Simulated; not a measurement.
# The cost of calculations on CH3FOZn

CH3FOZn (SMILES O[CH2][Zn][F]) has 7 atoms, and is taken here as neutral and with spin multiplicity 1. A run at the CCSD(T)/def2-TZVPP level (199 basis functions) finished in 55 s, on 4 threads of an Arm Neoverse V2. Every run below took under a minute.

Neighbour distances include: Zn–F 1.76 Å, Zn–C 1.95 Å, C–O 1.42 Å, O–H 0.96 Å. Single points, computed with an electronic-structure code. Each one ran with 4 threads of an Arm Neoverse V2.

| Method | Basis | Energy (hartree) | Correlation energy (hartree) | HOMO–LUMO gap (eV) | Dipole (D) | Wall time | Notes |
| --- | --- | --- | --- | --- | --- | --- | --- |
| LDA | def2-TZVPP (199 functions) | −1990.04717 | – | 4.49 | – | 0.75 s |  |
| revPBE-D4 | def2-TZVPP (199 functions) | −1994.30447 | – | 4.47 | – | 1.1 s |  |
| B97M-V | def2-TZVPP (199 functions) | −1994.06147 | – | 4.80 | – | 4.8 s |  |
| r²SCAN-D4 | def2-TZVPP (199 functions) | −1994.36518 | – | 5.05 | 2.72 | 2.6 s | also forces |
| HSE06-D4 | def2-TZVPP (199 functions) | −1993.99763 | – | 5.83 | – | 1.9 s |  |
| PBE0-D4 | def2-TZVPP (199 functions) | −1994.00903 | – | 6.60 | – | 1.5 s |  |
| ωB97X-V | def2-TZVPP (199 functions) | −1994.23816 | – | 10.78 | – | 4.4 s |  |
| B2PLYP | def2-TZVPP (199 functions) | −1994.06372 | – | – | – | 2.9 s | 12 frozen orbitals |
| MP2 | def2-mTZVPP (115 functions) | −1992.88118 | −1.08390 | – | – | 1.6 s | 8 frozen orbitals; also forces |
| RPA@PBE | def2-TZVPP (199 functions) | −1993.40215 | −1.66817 | – | – | 2.9 s | 12 frozen orbitals |
| CCSD(T) | def2-TZVPP (199 functions) | −1992.99173 | −1.17920 | – | – | 55 s | 12 frozen orbitals |

On like hardware and at like settings, B2PLYP/def2-TZVPP took about 2.6 times as long as revPBE-D4/def2-TZVPP, RPA@PBE/def2-TZVPP about 2.6 times and CCSD(T)/def2-TZVPP about 50 times. No ratio to revPBE-D4/def2-TZVPP is drawn for r²SCAN-D4/def2-TZVPP or MP2/def2-mTZVPP, since the runs differ in settings.

The CCSD(T)/def2-TZVPP run was launched with `dft run in.yaml --threads 4 --pin off --events-out ev --progress --plain --max-ram 10444MiB`.

Each time is the wall time of a single run on a host shared with other jobs, which makes it rough. The program was a development build of December 2026, and later builds may differ in speed. Unless noted, its times include a search for a lower state from other starts. The results hold for the settings shown, and need not be converged.
